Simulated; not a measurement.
# Timings for CH5ClSeSi: RPBE and ωB97

CH5ClSeSi has 9 atoms, and is taken here with a charge of −1 and with spin multiplicity 2. A run at the ωB97/def2-SVPD level (152 basis functions) needed 43 s, on 4 threads of an Intel Xeon Platinum 8581C (Emerald Rapids). Every run below took under a minute.

Neighbour distances include: Si–Se 2.27 Å, Si–Cl 2.06 Å, Si–C 1.86 Å, Se–H 1.47 Å. Single points, run with an electronic-structure code. Settings: unrestricted. Hardware for each run: 4 threads of an Intel Xeon Platinum 8581C (Emerald Rapids).
- RPBE (6-31G, 72 functions): 1.5 s; energy −3191.69405 hartree
- ωB97 (def2-SVPD, 152 functions; also forces): 43 s; energy −3191.98631 hartree

No cost ratio is given, since the runs differ in settings.

The ωB97/def2-SVPD run was launched with `dft run in.yaml --threads 4 --pin off --events-out ev --progress --plain --max-ram 10444MiB`.

Each time is the wall time of a single run on a shared host, where other jobs can slow it. The program was a development build of December 2026, and later builds may differ in speed. Unless noted, its times include a search for a lower state from other starts. Results belong to these settings; their convergence is not shown here.
